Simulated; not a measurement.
# C2H6AlNSe: results and run times by method

C2H6AlNSe has 11 atoms, and is taken here as neutral and with spin multiplicity 1. A run at the CCSD(T)/def2-TZVPP level (267 basis functions) took 5.2 min, on 4 threads of an Arm Neoverse V1. Every run below took under ten minutes.

Neighbour distances include: Al–Se 2.39 Å, C–Se 2.00 Å, Al–N 2.06 Å, Al–C 1.98 to 2.21 Å. Single points, run with an electronic-structure code. Each run used 4 threads of an Arm Neoverse V1.

| Method | Basis | Energy (hartree) | Correlation energy (hartree) | HOMO–LUMO gap (eV) | Dipole (D) | Wall time | Notes |
| --- | --- | --- | --- | --- | --- | --- | --- |
| PBE-D4 | def2-TZVPP (267 functions) | −2777.98858 | – | 4.14 | 3.78 | 3.6 s | also forces |
| r²SCAN-D4 | def2-TZVPP (267 functions) | −2778.53669 | – | 4.63 | 3.94 | 7.0 s | also forces |
| B3LYP-D4 | def2-TZVPP (267 functions) | −2778.72325 | – | 5.65 | 3.82 | 8.0 s | also forces |
| PBE0-D4 | def2-TZVPP (267 functions) | −2778.10348 | – | 6.12 | – | 4.8 s |  |
| ωB97X-V | def2-TZVPP (267 functions) | −2778.35115 | – | 10.27 | – | 12 s |  |
| B2PLYP | def2-TZVPP (267 functions) | −2778.03477 | – | – | – | 9.0 s | 17 frozen orbitals |
| MP2 | def2-QZVPP (510 functions) | −2776.83649 | −1.25524 | – | – | 47 s | 17 frozen orbitals |
| CCSD(T) | def2-TZVPP (267 functions) | −2776.50141 | −0.98013 | – | – | 5.2 min | 17 frozen orbitals |

With matching settings and hardware, r²SCAN-D4/def2-TZVPP took about 1.9 times as long as PBE-D4/def2-TZVPP, and B3LYP-D4/def2-TZVPP about 2.2 times. No ratio to PBE-D4/def2-TZVPP is drawn for the other higher levels, since the runs differ in settings.

The CCSD(T)/def2-TZVPP run was launched with `dft run in.yaml --threads 4 --pin off --events-out ev --progress --plain --max-ram 10444MiB`.

Times are wall-clock times, each measured once on a shared host, where other jobs can slow it. The times of the program are those of a development build of December 2026. Unless noted, its times include a search for a lower state from other starts. The results hold for the settings shown, and need not be converged.
